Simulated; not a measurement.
What PBE and CCSD(T) cost for CH4BNSi

CH4BNSi has 8 atoms, and is taken here as neutral and with spin multiplicity 1. A run at the CCSD(T)/def2-TZVPP level (191 basis functions) finished in 45 s, on 2 threads of an Arm Neoverse V1. Every run below took under a minute.

Neighbour distances include: Si–N 1.68 Å, Si–C 1.72 Å, B–Si 1.89 Å, B–C 1.49 Å. Single points, run with an electronic-structure code. Settings: def2-TZVPP (191 functions). Each run used 2 threads of an Arm Neoverse V1.

Method     Energy (hartree)  Correlation energy (hartree)  HOMO–LUMO gap (eV)  Wall time  Notes
PBE-D4     −409.30975        –                             –                   2.0 s
r²SCAN-D4  −409.51604        –                             –                   3.9 s
B3LYP-D4   −409.64798        –                             –                   3.0 s
PBE0-D4    −409.34686        –                             6.04                2.8 s
ωB97M-V    −409.54167        –                             –                   9.0 s
CCSD(T)    −408.89948        −0.63794                      –                   45 s       8 frozen orbitals

With matching settings and hardware, r²SCAN-D4 took about 2.0 times as long as PBE-D4, ωB97M-V about 4.5 times and CCSD(T) about 22 times.

The CCSD(T) run was launched with:
    dft run in.yaml --threads 2 --pin off --events-out ev --progress --plain --max-ram 4352MiB

Times are wall-clock times, each measured once on a host shared with other jobs, which makes it rough. The times of the program are those of a development build of December 2026. Unless noted, its times include a search for a lower state from other starts. The results hold for the settings shown, and need not be converged.
